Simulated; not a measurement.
# CH3AgF3PS at 11 levels of theory: results, times and hardware

CH3AgF3PS (SMILES C[S][Ag-][P+](F)(F)F) has 10 atoms, and is taken here as neutral and with spin multiplicity 1. A run at the CCSD(T)/def2-TZVPP level (306 basis functions) took 19 s, on one NVIDIA H100 GPU and 2 threads of an AMD EPYC 7R13 (Zen 3). Every run below took under a minute.

Neighbour distances include: Ag–S 2.30 Å, Ag–P 2.30 Å, P–F 1.55 Å, C–S 1.82 Å. Single points, computed with an electronic-structure code. Settings: core potential. Hardware for each run: one NVIDIA H100 GPU and 2 threads of an AMD EPYC 7R13 (Zen 3).

| Method | Basis | Energy (hartree) | Correlation energy (hartree) | HOMO–LUMO gap (eV) | Dipole (D) | Wall time | Notes |
| --- | --- | --- | --- | --- | --- | --- | --- |
| BLYP-D4 | def2-TZVPP (306 functions) | −1226.25321 | – | 2.29 | – | 12 s |  |
| revPBE-D4 | def2-TZVPP (306 functions) | −1226.13644 | – | 2.35 | – | 11 s |  |
| B97M-V | def2-TZVPP (306 functions) | −1226.00108 | – | 2.59 | – | 7.0 s |  |
| r²SCAN-D4 | def2-TZVPP (306 functions) | −1226.17058 | – | 2.64 | 3.97 | 9.5 s | also forces |
| BHLYP-D4 | def2-TZVPP (306 functions) | −1226.07701 | – | 5.69 | – | 9.5 s |  |
| HSE06-D4 | def2-TZVPP (306 functions) | −1225.68015 | – | 3.27 | – | 12 s |  |
| PBE0-D4 | def2-TZVPP (306 functions) | −1225.70954 | – | 4.02 | – | 6.0 s |  |
| PBE-QIDH | def2-TZVPP (306 functions) | −1225.43693 | – | – | – | 10 s | 14 frozen orbitals |
| MP2 | def2-QZVPP (546 functions) | −1224.81650 | −2.15165 | – | – | 25 s | 14 frozen orbitals |
| RPA@PBE | def2-TZVPP (306 functions) | −1225.36574 | −2.85498 | – | – | 10 s | 14 frozen orbitals |
| CCSD(T) | def2-TZVPP (306 functions) | −1224.63061 | −2.00714 | – | – | 19 s | 14 frozen orbitals |

No ratio to BLYP-D4/def2-TZVPP is drawn for the higher levels, because of different settings or a GPU on a shared host.

The CCSD(T)/def2-TZVPP run was launched with `dft run in.yaml --threads 2 --pin off --events-out ev --progress --plain --max-ram 32768MiB --backend cuda --devices 0, --max-vram 18GiB`.

Times are wall-clock times, each measured once on a host shared with other jobs, which makes it rough. Other jobs may have used the GPU too. The times of the program are those of a development build of December 2026. Unless noted, its times include a search for a lower state from other starts. Results belong to these settings; their convergence is not shown here.
